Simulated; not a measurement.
# C4H7BOSi at 2 levels of theory: results, times and hardware

C4H7BOSi (SMILES OC1=CC=CB1[SiH3]) has 14 atoms, and is taken here as neutral and with spin multiplicity 1. A run at the r²SCAN-D4/def2-SVP level (137 basis functions) took 1.6 s, on 2 threads of an Intel Xeon 6975P-C (Granite Rapids). Every run below took under ten seconds.

Neighbour distances include: B–Si 1.95 Å, C–O 1.36 Å, C–C 1.34 to 1.47 Å, B–C 1.55 to 1.61 Å. Single points, run with an electronic-structure code. Each run used 2 threads of an Intel Xeon 6975P-C (Granite Rapids).

| Method | Basis | Energy (hartree) | HOMO–LUMO gap (eV) | Wall time | Notes |
| --- | --- | --- | --- | --- | --- |
| r²SCAN-D4 | def2-SVP (137 functions) | −545.66811 | 1.27 | 1.6 s | no search from other starts |
| HF | STO-3G (46 functions) | −537.43369 | – | 0.28 s |  |

No ratio is drawn from the two times, since the runs differ in settings.

The r²SCAN-D4/def2-SVP run was launched with `dft run input.yaml --threads 2 --pin off --max-ram 5220MiB --events-out events.jsonl --progress --plain --runs-dir runs`.

Times are wall-clock times, each measured once on a shared host, where other jobs can slow it. The program was a development build of December 2026, and later builds may differ in speed. Unless noted, its times include a search for a lower state from other starts. Results belong to these settings; their convergence is not shown here.
